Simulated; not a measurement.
# What PBE and CCSD(T) cost for Si2H6OCl2

Si2H6OCl2 has 11 atoms, and is taken here as neutral and with spin multiplicity 1. A run at the CCSD(T)/def2-TZVPP level (283 basis functions) finished in 2.1 min, on 8 threads of an Arm Neoverse V2. Every run below took under five minutes.

Neighbour distances: Si–Cl 2.12 to 2.52 Å, Si–O 1.71 to 1.76 Å, Si–H 1.47 to 1.48 Å, O–H 1.07 Å. The geometry comes from a search for a transition state. Single points, computed with an electronic-structure code. Each run used 8 threads of an Arm Neoverse V2.

| Method | Basis | Energy (hartree) | Correlation energy (hartree) | HOMO–LUMO gap (eV) | Wall time | Notes |
| --- | --- | --- | --- | --- | --- | --- |
| LDA | def2-TZVPP (283 functions) | −1572.53698 | – | – | 0.95 s |  |
| PBE-D4 | def2-TZVPP (283 functions) | −1577.64944 | – | – | 1.4 s |  |
| B97M-V | def2-TZVPP (283 functions) | −1577.99487 | – | – | 6.0 s |  |
| r²SCAN-D4 | def2-TZVPP (283 functions) | −1578.26101 | – | – | 2.9 s |  |
| HF | STO-3G (47 functions) | −1557.80232 | – | – | 0.15 s |  |
| B3LYP-D4 | def2-TZVPP (283 functions) | −1578.50243 | – | – | 2.2 s |  |
| PBE0-D4 | def2-TZVPP (283 functions) | −1577.78469 | – | 7.25 | 2.5 s |  |
| ωB97M-V | def2-TZVPP (283 functions) | −1578.28725 | – | – | 6.5 s |  |
| B2PLYP | def2-TZVPP (283 functions) | −1577.85430 | – | – | 3.7 s | 21 frozen orbitals |
| MP2 | def2-QZVPP (517 functions) | −1576.43548 | −0.97864 | – | 15 s | 21 frozen orbitals |
| RPA@PBE | def2-TZVPP (283 functions) | −1576.85515 | −1.52266 | – | 3.4 s | 21 frozen orbitals |
| CCSD(T) | def2-TZVPP (283 functions) | −1576.40873 | −1.00018 | – | 2.1 min | 21 frozen orbitals |

With matching settings and hardware, B2PLYP/def2-TZVPP took about 2.6 times as long as PBE-D4/def2-TZVPP, RPA@PBE/def2-TZVPP about 2.4 times and CCSD(T)/def2-TZVPP about 85 times. No ratio to PBE-D4/def2-TZVPP is drawn for MP2/def2-QZVPP, since the runs differ in settings.

The CCSD(T)/def2-TZVPP run was launched with `dft run in.yaml --threads 8 --pin off --events-out ev --progress --plain --max-ram 19148MiB`.

Each time is the wall time of a single run on a host shared with other jobs, which makes it rough. The program was a development build of December 2026, and later builds may differ in speed. Unless noted, its times include a search for a lower state from other starts. The results hold for the settings shown, and need not be converged.
